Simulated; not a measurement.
# Timings for C6H6F2O: r²SCAN, CCSD(T) and more

C6H6F2O (SMILES C#CC(C)C(=O)C(F)F) has 15 atoms, and is taken here as neutral and with spin multiplicity 1. A run at the CCSD(T)/def2-SVP level (156 basis functions) finished in 3.6 min, on 2 threads of an Arm Neoverse N1. Every run below took under five minutes.

Neighbour distances: C–F 1.36 to 1.37 Å, C–O 1.21 Å, C–C 1.22 to 1.54 Å, C–H 1.08 to 1.11 Å. Single points, run with an electronic-structure code. Hardware for each run: 2 threads of an Arm Neoverse N1.

| Method | Basis | Energy (hartree) | Correlation energy (hartree) | Wall time | Notes |
| --- | --- | --- | --- | --- | --- |
| MP2 | def2-TZVPP (363 functions) | −506.24658 | −1.68263 | 40 s | 9 frozen orbitals |
| CCSD(T) | def2-SVP (156 functions) | −505.40206 | −1.43454 | 3.6 min | 9 frozen orbitals |

No cost ratio is given, since the runs differ in settings.

Another geometry was used too. Neighbour distances: C–F 1.35 to 1.36 Å, C–O 1.20 Å, C–C 1.20 to 1.55 Å, C–H 1.05 to 1.10 Å. Single point, run with an electronic-structure code. Settings: def2-SVP (156 functions); no search from other starts. r²SCAN-D4 took 6.9 s on 2 threads of an Arm Neoverse N1. Result: energy −506.42695 hartree, HOMO–LUMO gap 3.99 eV.

The CCSD(T)/def2-SVP run was launched with `dft run input.yaml --threads 2 --pin off --max-ram 5220MiB --events-out events.jsonl --progress --plain --runs-dir runs`.

Each time is the wall time of a single run on a shared host, where other jobs can slow it. The program was a development build of December 2026, and later builds may differ in speed. Unless noted, its times include a search for a lower state from other starts. The results hold for the settings shown, and need not be converged.
